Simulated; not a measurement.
C4H5F2Ga: results and run times by method

C4H5F2Ga has 12 atoms, and is taken here as neutral and with spin multiplicity 1. A run at the r²SCAN-D4/def2-SVP level (141 basis functions) took 2.3 s, on 4 threads of an Arm Neoverse V2.

Neighbour distances include: Ga–C 2.22 Å, C–F 1.42 Å, C–C 1.31 to 1.54 Å, F–H 0.94 Å. No bond of normal length joins C4H4FGa and HF, which come within 2.00 Å. Single points, run with an electronic-structure code. Each one ran with 4 threads of an Arm Neoverse V2.

Method     Basis                     Energy (hartree)  Wall time  Notes
r²SCAN-D4  def2-SVP (141 functions)  −2279.16138       2.3 s      no search from other starts
HF         STO-3G (53 functions)     −2249.23733       1.2 s

No ratio is drawn from the two times, since the runs differ in settings.

The r²SCAN-D4/def2-SVP run was launched with:
    dft run input.yaml --threads 4 --pin off --max-ram 7830MiB --events-out events.jsonl --progress --plain --runs-dir runs

Each time is the wall time of a single run on a shared host, where other jobs can slow it. The program was a development build of December 2026, and later builds may differ in speed. Unless noted, its times include a search for a lower state from other starts. The results hold for the settings shown, and need not be converged.
